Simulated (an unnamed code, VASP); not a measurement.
# How long does r²SCAN take for YWSb3?

The system is a crystal of composition YWSb3. A relaxation of cell and atoms at the r²SCAN+rVV10 level (5 atoms, 8×8×8 k mesh) finished in 5.9 min in the unnamed code, on 2 threads of an Arm Neoverse V1.

Starting cell: 5 atoms, space group I4mm, edges of 6.520 Å, angles of 136.9°, 136.9° and 62.5°, 25.52 Å³ per atom. Relaxation of cell and atoms, run with the unnamed code. Settings: plane waves to 500 eV with PAW; an 8×8×8 k mesh; no spin polarisation. r²SCAN+rVV10 took 5.9 min on 2 threads of an Arm Neoverse V1. Result: relaxed volume 25.83 Å³/atom, no gap.

The cell is the same as at the start above. Single point with forces, stress and fields on a grid, run with VASP 6.6.1. Settings: plane waves to 520 eV with PAW (Sb, W_sv, Y_sv); a 6×6×6 k mesh; no spin polarisation; PBEsol. Result: no gap, pressure 0.1 GPa, largest force 0.021 eV/Å.

The r²SCAN+rVV10 run was launched with `dft run input.yaml --threads 2 --pin off --max-ram 2211MiB --backend cpu --events-out ev --progress --plain --runs-dir out`.

Times are wall-clock times, each measured once on a shared host, where other jobs can slow it. The times of the unnamed code are those of a development build of December 2026. Results belong to these settings; their convergence is not shown here.
